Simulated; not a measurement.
# The cost of calculations on C2H9BSi

C2H9BSi (SMILES BC(C)[SiH3]) has 13 atoms, and is taken here as neutral and with spin multiplicity 1. A run at the CCSD(T)/def2-TZVPP level (261 basis functions) needed 55 s, on 4 threads of an Intel Xeon Platinum 8581C (Emerald Rapids). Every run below took under a minute.

Neighbour distances include: Si–C 1.91 Å, C–C 1.53 Å, B–C 1.53 Å, Si–H 1.48 to 1.49 Å. Single points, computed with an electronic-structure code. Hardware for each run: 4 threads of an Intel Xeon Platinum 8581C (Emerald Rapids).

| Method | Basis | Energy (hartree) | Correlation energy (hartree) | HOMO–LUMO gap (eV) | Dipole (D) | Wall time | Notes |
| --- | --- | --- | --- | --- | --- | --- | --- |
| BLYP-D4 | def2-TZVPP (261 functions) | −395.93199 | – | 4.89 | – | 1.6 s |  |
| revPBE-D4 | def2-TZVPP (261 functions) | −395.92220 | – | 4.92 | – | 1.5 s |  |
| B97M-V | def2-TZVPP (261 functions) | −395.93093 | – | 5.45 | – | 4.8 s |  |
| r²SCAN-D4 | def2-TZVPP (261 functions) | −395.89290 | – | 5.44 | 1.09 | 2.9 s | also forces |
| HSE06-D4 | def2-TZVPP (261 functions) | −395.71857 | – | 6.24 | – | 2.2 s |  |
| LC-ωPBE | def2-TZVPP (261 functions) | −395.83229 | – | 11.96 | – | 1.9 s |  |
| PBE0-D4 | def2-TZVPP (261 functions) | −395.73356 | – | 7.02 | – | 2.0 s |  |
| PBE-QIDH | def2-TZVPP (261 functions) | −395.62843 | – | – | – | 3.7 s | 8 frozen orbitals |
| MP2 | def2-QZVPP (511 functions) | −395.26156 | −0.62705 | – | – | 17 s | 8 frozen orbitals |
| RPA@PBE | def2-TZVPP (261 functions) | −395.65080 | −1.07613 | – | – | 3.9 s | 8 frozen orbitals |
| CCSD(T) | def2-TZVPP (261 functions) | −395.29280 | −0.67255 | – | – | 55 s | 8 frozen orbitals |

With matching settings and hardware, PBE-QIDH/def2-TZVPP took about 2.3 times as long as BLYP-D4/def2-TZVPP, RPA@PBE/def2-TZVPP about 2.5 times and CCSD(T)/def2-TZVPP about 35 times. No ratio to BLYP-D4/def2-TZVPP is drawn for r²SCAN-D4/def2-TZVPP or MP2/def2-QZVPP, since the runs differ in settings.

The CCSD(T)/def2-TZVPP run was launched with `dft run in.yaml --threads 4 --pin off --events-out ev --progress --plain --max-ram 10444MiB`.

Each time is the wall time of a single run on a shared host, where other jobs can slow it. The times of the program are those of a development build of December 2026. Unless noted, its times include a search for a lower state from other starts. The results hold for the settings shown, and need not be converged.
